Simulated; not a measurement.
# B2Cl at 4 levels of theory: results, times and hardware

B2Cl has 3 atoms, and is taken here with a charge of +1 and with spin multiplicity 1. A run at the CCSD(T)/def2-TZVPP level (104 basis functions) needed 1.6 s, on 4 threads of an Arm Neoverse V2, building on an earlier run.

Neighbour distances: B–Cl 1.69 Å, B–B 1.53 Å. Single points, run with an electronic-structure code. Each one ran with 4 threads of an Arm Neoverse V2.

| Method | Basis | Energy (hartree) | Correlation energy (hartree) | HOMO–LUMO gap (eV) | Wall time | Notes |
| --- | --- | --- | --- | --- | --- | --- |
| PBE-D4 | def2-TZVP (99 functions) | −509.13154 | – | – | 0.40 s | no search from other starts; started from an earlier run |
| r²SCAN-D4 | def2-TZVP (99 functions) | −509.32670 | – | – | 0.95 s | no search from other starts; started from an earlier run |
| PBE0-D4 | def2-TZVP (99 functions) | −509.16969 | – | 1.59 | 0.45 s |  |
| CCSD(T) | def2-TZVPP (104 functions) | −508.78619 | −0.37922 | – | 1.6 s | 7 frozen orbitals; no search from other starts; started from an earlier run |

No ratio to PBE-D4/def2-TZVP is drawn for r²SCAN-D4/def2-TZVP, PBE0-D4/def2-TZVP or CCSD(T)/def2-TZVPP, because of different settings or a start from an earlier run. The T1 diagnostic reaches 0.057, so coupled cluster is less dependable here than usual.

The CCSD(T)/def2-TZVPP run was launched with `dft run in.yaml --threads 4 --pin off --events-out ev --progress --plain --max-ram 3916MiB`.

Times are wall-clock times, each measured once on a host shared with other jobs, which makes it rough. The times of the program are those of a development build of December 2026. Unless noted, its times include a search for a lower state from other starts. The results hold for the settings shown, and need not be converged.
